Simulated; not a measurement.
# What PBEsol and HSE06 cost for Ga63BiP64

The system is a supercell of composition Ga63BiP64 with a charge of +2 per cell. A run at the HSE06 level (128 atoms, 1×1×1 shifted k mesh) needed 3.2 min, on one NVIDIA GB300 GPU and 8 threads of an Arm Neoverse V2. Every run below took under five minutes.

Cell: 128 atoms, edges of 15.382 Å, angles of 60°, 20.11 Å³ per atom. Single point with forces, populations and analysis of states, run with an electronic-structure code. Settings: plane waves to 420 eV with PAW; a 1×1×1 shifted k mesh; no spin polarisation; symmetry off. HSE06 took 3.2 min on one NVIDIA GB300 GPU and 8 threads of an Arm Neoverse V2. Result: gap 1.04 eV, largest force 0.295 eV/Å.

Starting cell: 128 atoms, edges of 15.382 Å, angles of 60°, 20.11 Å³ per atom. Its atoms' positions may differ from those above. Relaxation of the atoms, computed with an electronic-structure code. Further output: populations. Settings: plane waves to 420 eV with PAW; a 1×1×1 shifted k mesh; no spin polarisation; symmetry off. PBEsol took 25 s on one NVIDIA GB300 GPU and 8 threads of an Arm Neoverse V2. Result: gap 0.35 eV.

The HSE06 run was launched with `dft run in.yaml --threads 8 --pin off --max-ram 118750MiB --runs-dir r --events-out ev --progress --plain --backend cuda --devices 0,`.

Times are wall-clock times, each measured once on a host shared with other jobs, which makes it rough. Other jobs may have used the GPU too. The times of the program are those of a development build of December 2026. Gaps lie between the cell's highest filled and lowest empty level on the k mesh. The results hold for the settings shown, and need not be converged.
